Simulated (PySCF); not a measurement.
# How long does PBE0 take for C6H13PSe?

C6H13PSe (SMILES [Se]=[PH]1CCCCCC1) has 21 atoms, and is taken here as neutral and with spin multiplicity 1. An NMR calculation at the PBE0/pcSseg-1 level (232 basis functions) needed 59 s in PySCF, on 1 thread of an Arm Neoverse V2.

Neighbour distances include: P–Se 2.10 Å, C–P 1.83 to 1.84 Å, C–C 1.53 Å, P–H 1.43 Å. NMR calculations, run with PySCF 2.14.0 (with in-house routines). Settings: pcSseg-1 (232 functions); density fitting. Each one ran with 1 thread of an Arm Neoverse V2.

| Method | Mean C shielding (ppm) | Mean H shielding (ppm) | HOMO–LUMO gap (eV) | Wall time | Notes |
| --- | --- | --- | --- | --- | --- |
| B97-2 | 151.1 | 29.27 | 5.92 | 56 s |  |
| PBE0 | 152.3 | 29.07 | 6.81 | 59 s | continuum solvent, dimethylsulfoxide |

No ratio is drawn from the two times, since the runs differ in settings.

Times are wall-clock times, each measured once on a shared host, where other jobs can slow it. The results hold for the settings shown, and need not be converged.
